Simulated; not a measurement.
# What PBE and CCSD(T) cost for CH3BOS

CH3BOS has 7 atoms, and is taken here as neutral and with spin multiplicity 1. A run at the CCSD(T)/def2-TZVPP level (177 basis functions) finished in 36 s, on 2 threads of an Arm Neoverse V1. Every run below took under a minute.

Neighbour distances include: C–S 1.66 Å, B–S 2.03 Å, C–O 1.27 Å, B–O 1.54 Å. Single points, run with an electronic-structure code. Settings: def2-TZVPP (177 functions). Hardware for each run: 2 threads of an Arm Neoverse V1.

| Method | Energy (hartree) | Correlation energy (hartree) | HOMO–LUMO gap (eV) | Wall time | Notes |
| --- | --- | --- | --- | --- | --- |
| PBE-D4 | −537.91853 | – | – | 1.8 s |  |
| r²SCAN-D4 | −538.14958 | – | – | 3.7 s |  |
| B3LYP-D4 | −538.28106 | – | – | 2.4 s |  |
| PBE0-D4 | −537.95266 | – | 6.33 | 2.5 s |  |
| ωB97M-V | −538.17667 | – | – | 7.5 s |  |
| CCSD(T) | −537.49336 | −0.73827 | – | 36 s | 8 frozen orbitals |

On like hardware and at like settings, r²SCAN-D4 took about 2.0 times as long as PBE-D4, ωB97M-V about 4.2 times and CCSD(T) about 20 times.

The CCSD(T) run was launched with `dft run in.yaml --threads 2 --pin off --events-out ev --progress --plain --max-ram 4352MiB`.

Each time is the wall time of a single run on a shared host, where other jobs can slow it. The times of the program are those of a development build of December 2026. Unless noted, its times include a search for a lower state from other starts. The results hold for the settings shown, and need not be converged.
